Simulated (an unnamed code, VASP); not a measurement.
# The cost of calculations on Rb2TiSi3O9

The system is a periodic cell of composition Rb2TiSi3O9. A run at the r²SCAN level (30 atoms, 4×4×3 k mesh) needed 87 s in the unnamed code, on 1 thread of an Arm Neoverse V2.

Cell: 30 atoms, space group P6_3/m, edges of 7.002, 7.002 and 10.104 Å, angles of 90°, 90° and 120°, 14.30 Å³ per atom. Single points with forces, stress, populations and field gradients, run with the unnamed code. Settings: a 4×4×3 k mesh; no spin polarisation. Each one ran with 1 thread of an Arm Neoverse V2.

| Method | Basis | Gap (eV) | Pressure (GPa) | Largest force (eV/Å) | Wall time | Notes |
| --- | --- | --- | --- | --- | --- | --- |
| PBE | PAW, 420 eV | 3.20 | −0.3 | 0.025 | 38 s |  |
| r²SCAN | PAW, 500 eV | 3.59 | −4.7 | 0.355 | 87 s | also fields on a grid |

No ratio is drawn from the two times, since the runs differ in settings.

The cell is the same as above. Single point with forces, stress and field gradients, run with VASP 6.6.1. Settings: plane waves to 520 eV with PAW (O, Rb_sv, Si, Ti_sv); a 4×4×3 k mesh; no spin polarisation; r²SCAN on one NVIDIA H100 GPU and 1 MPI rank on an AMD EPYC 7R13 (Zen 3). Result: gap 3.63 eV, pressure −4.4 GPa, largest force 0.354 eV/Å.

The r²SCAN (unnamed code) run was launched with `dft run input.yaml --threads 1 --pin off --max-ram 2560MiB --backend cpu --events-out ev --progress --plain --runs-dir out`.

Times are wall-clock times, each measured once on a host shared with other jobs, which makes it rough. The unnamed code was a development build of December 2026, and later builds may differ in speed. Gaps are read on the k mesh, which can miss the band edges. The results hold for the settings shown, and need not be converged.
